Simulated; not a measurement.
# The cost of calculations on Al2N2H4F4

Al2N2H4F4 has 12 atoms, and is taken here as neutral and with spin multiplicity 1. A run at the CCSD(T)/def2-SVP level (140 basis functions) finished in 37 s, on 4 threads of an Arm Neoverse V1.

Neighbour distances: Al–Al 2.75 Å, Al–F 1.65 Å, Al–N 1.93 Å, N–H 1.01 Å. Single points, computed with an electronic-structure code. Hardware for each run: 4 threads of an Arm Neoverse V1.

| Method | Basis | Energy (hartree) | Correlation energy (hartree) | HOMO–LUMO gap (eV) | Wall time | Notes |
| --- | --- | --- | --- | --- | --- | --- |
| LDA | def2-TZVPP (326 functions) | −991.36433 | – | 7.05 | 3.2 s |  |
| revPBE-D4 | def2-TZVPP (326 functions) | −996.62591 | – | 7.09 | 4.5 s |  |
| B97M-V | def2-TZVPP (326 functions) | −996.62284 | – | 7.74 | 19 s |  |
| r²SCAN-D4 | def2-TZVPP (326 functions) | −996.63763 | – | 8.05 | 12 s | also forces |
| HF | def2-SVPD (212 functions) | −992.81059 | – | – | 4.7 s | also forces |
| CAM-B3LYP-D4 | def2-TZVPP (326 functions) | −996.80043 | – | 11.82 | 9.5 s |  |
| HSE06-D4 | def2-TZVPP (326 functions) | −996.13681 | – | 8.80 | 9.0 s |  |
| PBE0-D4 | def2-TZVPP (326 functions) | −996.17111 | – | 9.58 | 8.5 s |  |
| PBE-QIDH | def2-TZVPP (326 functions) | −995.94297 | – | – | 15 s | 16 frozen orbitals |
| MP2 | def2-TZVPP (326 functions) | −995.17693 | −1.58903 | – | 10 s | 16 frozen orbitals |
| RPA@PBE | def2-TZVPP (326 functions) | −995.89702 | −2.40346 | – | 15 s | 16 frozen orbitals |
| CCSD(T) | def2-SVP (140 functions) | −994.03263 | −1.26413 | – | 37 s | 16 frozen orbitals |

With matching settings and hardware, PBE-QIDH/def2-TZVPP took about 4.8 times as long as LDA/def2-TZVPP, MP2/def2-TZVPP about 3.2 times and RPA@PBE/def2-TZVPP about 4.6 times. No ratio to LDA/def2-TZVPP is drawn for r²SCAN-D4/def2-TZVPP or CCSD(T)/def2-SVP, since the runs differ in settings.

The CCSD(T)/def2-SVP run was launched with `dft run in.yaml --threads 4 --pin off --events-out ev --progress --plain --max-ram 11315MiB`.

Each time is the wall time of a single run on a shared host, where other jobs can slow it. The program was a development build of December 2026, and later builds may differ in speed. Unless noted, its times include a search for a lower state from other starts. Results belong to these settings; their convergence is not shown here.
